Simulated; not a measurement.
# How long does CCSD(T) take for C4H3FOS?

C4H3FOS (SMILES Oc1ccsc1F) has 10 atoms, and is taken here as neutral and with spin multiplicity 1. A run at the CCSD(T)/def2-SVP level (117 basis functions) took 9.3 s, on 2 threads of an Intel Xeon 6975P-C (Granite Rapids). Every run below took under ten seconds.

Neighbour distances include: C–S 1.74 Å, C–F 1.34 Å, C–O 1.36 Å, C–C 1.38 to 1.43 Å. Single points, computed with an electronic-structure code. Each run used 2 threads of an Intel Xeon 6975P-C (Granite Rapids).
- MP2 (def2-TZVPP, 270 functions; 11 frozen orbitals): 6.0 s; energy −726.43075 hartree, correlation energy −1.28523 hartree
- CCSD(T) (def2-SVP, 117 functions; 11 frozen orbitals): 9.3 s; energy −725.70224 hartree, correlation energy −1.08843 hartree

No cost ratio is given, since the runs differ in settings.

Another geometry was used too. Neighbour distances include: C–S 1.72 to 1.73 Å, C–F 1.35 Å, C–O 1.35 Å, C–C 1.35 to 1.42 Å. Single point, run with an electronic-structure code. Settings: def2-SVP (117 functions); no search from other starts. r²SCAN-D4 took 1.2 s on 2 threads of an Intel Xeon 6975P-C (Granite Rapids). Result: energy −726.88831 hartree, HOMO–LUMO gap 4.39 eV.

The CCSD(T)/def2-SVP run was launched with `dft run input.yaml --threads 2 --pin off --max-ram 5220MiB --events-out events.jsonl --progress --plain --runs-dir runs`.

Each time is the wall time of a single run on a host shared with other jobs, which makes it rough. The program was a development build of December 2026, and later builds may differ in speed. Unless noted, its times include a search for a lower state from other starts. Results belong to these settings; their convergence is not shown here.
